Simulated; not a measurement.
# What PBE and CCSD(T) cost for Na3Li

Na3Li has 4 atoms, and is taken here with a charge of −1 and with spin multiplicity 4, which need not be its ground state. A run at the CCSD(T)/def2-TZVPPD level (127 basis functions) needed 39 s, on 4 threads of an Intel Xeon at 2.6 GHz, building on an earlier run. Every run below took under a minute.

Neighbour distances: Na–Na 3.75 Å, Na–Li 3.30 to 3.50 Å. Single points, run with an electronic-structure code. Settings: unrestricted; no search from other starts; started from an earlier run. Hardware for each run: 4 threads of an Intel Xeon at 2.6 GHz.

| Method | Basis | Energy (hartree) | Correlation energy (hartree) | Wall time | Notes |
| --- | --- | --- | --- | --- | --- |
| LDA | def2-TZVPD (122 functions) | −491.72327 | – | 0.95 s |  |
| PBE | def2-TZVPD (122 functions) | −494.03228 | – | 1.6 s |  |
| r²SCAN | def2-TZVPD (122 functions) | −494.29747 | – | 6.5 s |  |
| HF | def2-TZVPD (122 functions) | −493.01701 | – | 2.7 s |  |
| B3LYP | def2-TZVPD (122 functions) | −494.44075 | – | 2.1 s |  |
| r²SCANh | def2-TZVPD (122 functions) | −494.28844 | – | 8.0 s |  |
| ωB97X-V | def2-TZVPD (122 functions) | −494.26042 | – | 15 s |  |
| MP2 | def2-TZVPD (122 functions) | −493.56497 | −0.54794 | 2.2 s | 3 frozen orbitals |
| RPA@PBE | def2-TZVPD (122 functions) | −493.90813 | −0.91673 | 2.7 s | 3 frozen orbitals |
| CCSD(T) | def2-TZVPPD (127 functions) | −493.61831 | −0.60069 | 39 s | 3 frozen orbitals |

No ratio to PBE/def2-TZVPD is drawn for the higher levels, because of different settings or a start from an earlier run. The highest filled level lies above zero in at least one run, where the extra charge is then held only by the finite basis. ⟨S²⟩ of the unrestricted determinant reaches 4.07, against 3.75 for a pure spin state. The T1 diagnostic reaches 0.054, so coupled cluster is less dependable here than usual.

The CCSD(T)/def2-TZVPPD run was launched with `dft run in.yaml --threads 4 --pin off --events-out ev --progress --plain --max-ram 3916MiB`.

Each time is the wall time of a single run on a shared host, where other jobs can slow it. The times of the program are those of a development build of December 2026. Results belong to these settings; their convergence is not shown here.
